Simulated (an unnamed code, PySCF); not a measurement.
# Timings for C4H4S: revPBE, PBE0 and more

C4H4S has 9 atoms, and is taken here with a charge of −1 and with spin multiplicity 2.

Neighbour distances: C–S 1.70 Å, C–C 1.36 to 1.42 Å, C–H 1.08 Å. Single points with forces, computed with the unnamed code. Each one ran with 4 threads of an AMD EPYC 7R43 (Zen 3).

| Method | Basis | Energy (hartree) | Wall time | Notes |
| --- | --- | --- | --- | --- |
| revPBE | aug-cc-pVTZ (326 functions) | −552.95376 | 2.2 min | unrestricted |
| wPBEh | cc-pVDZ (94 functions) | −552.65322 | 2.9 s | restricted open-shell |
| PBE0 | STO-3G (33 functions) | −546.21466 | 0.90 s | unrestricted |

No ratio to revPBE/aug-cc-pVTZ is drawn for PBE0/STO-3G, since the runs differ in settings.

Another geometry was used too. Neighbour distances: C–S 1.72 Å, C–C 1.37 to 1.42 Å, C–H 1.09 Å. Single points, run with PySCF 2.14.0 (with in-house routines). Settings: ma-def2-TZVP (205 functions); unrestricted; density fitting. Each one ran with 1 thread of an Arm Neoverse N1.

| Method | Energy (hartree) |
| --- | --- |
| r²SCAN-D3(BJ) | −552.93231 |
| PBE0-D3(BJ) | −552.73037 |

The highest filled level lies above zero in at least one run, where the extra charge is then held only by the finite basis.

The PBE0/STO-3G run was launched with `dft run in.yaml --threads 4 --pin off --events-out ev --progress --plain --max-ram 10444MiB`.

Times are wall-clock times, each measured once on a shared host, where other jobs can slow it. The unnamed code was a development build of December 2026, and later builds may differ in speed. Unless noted, its times include a search for a lower state from other starts. Results belong to these settings; their convergence is not shown here.
